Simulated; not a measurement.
# What r²SCAN and CCSD(T) cost for C4H5ClGeSe

C4H5ClGeSe (SMILES Clc1[se]cc[c]1[GeH3]) has 12 atoms, and is taken here as neutral and with spin multiplicity 1. A run at the CCSD(T)/def2-SVP level (163 basis functions) took 39 s, on 2 threads of an Intel Xeon 6975P-C (Granite Rapids). Every run below took under a minute.

Neighbour distances include: C–Se 1.86 to 1.88 Å, Ge–C 1.95 Å, C–Cl 1.72 Å, C–C 1.37 to 1.44 Å. Single points, run with an electronic-structure code. Each one ran with 2 threads of an Intel Xeon 6975P-C (Granite Rapids).

| Method | Basis | Energy (hartree) | Correlation energy (hartree) | Wall time | Notes |
| --- | --- | --- | --- | --- | --- |
| MP2 | def2-TZVPP (332 functions) | −5090.47856 | −1.36422 | 18 s | 27 frozen orbitals |
| CCSD(T) | def2-SVP (163 functions) | −5089.43248 | −1.20915 | 39 s | 27 frozen orbitals |

No cost ratio is given, since the runs differ in settings.

Another geometry was used too. Neighbour distances include: C–Se 1.86 to 1.87 Å, Ge–C 1.94 Å, C–Cl 1.70 Å, C–C 1.36 to 1.42 Å. Single point, run with an electronic-structure code. Settings: def2-SVP (163 functions); no search from other starts. r²SCAN-D4 took 2.4 s on 2 threads of an Intel Xeon 6975P-C (Granite Rapids). Result: energy −5093.21858 hartree, HOMO–LUMO gap 4.23 eV.

The CCSD(T)/def2-SVP run was launched with `dft run input.yaml --threads 2 --pin off --max-ram 5220MiB --events-out events.jsonl --progress --plain --runs-dir runs`.

Times are wall-clock times, each measured once on a shared host, where other jobs can slow it. The program was a development build of December 2026, and later builds may differ in speed. Unless noted, its times include a search for a lower state from other starts. The results hold for the settings shown, and need not be converged.
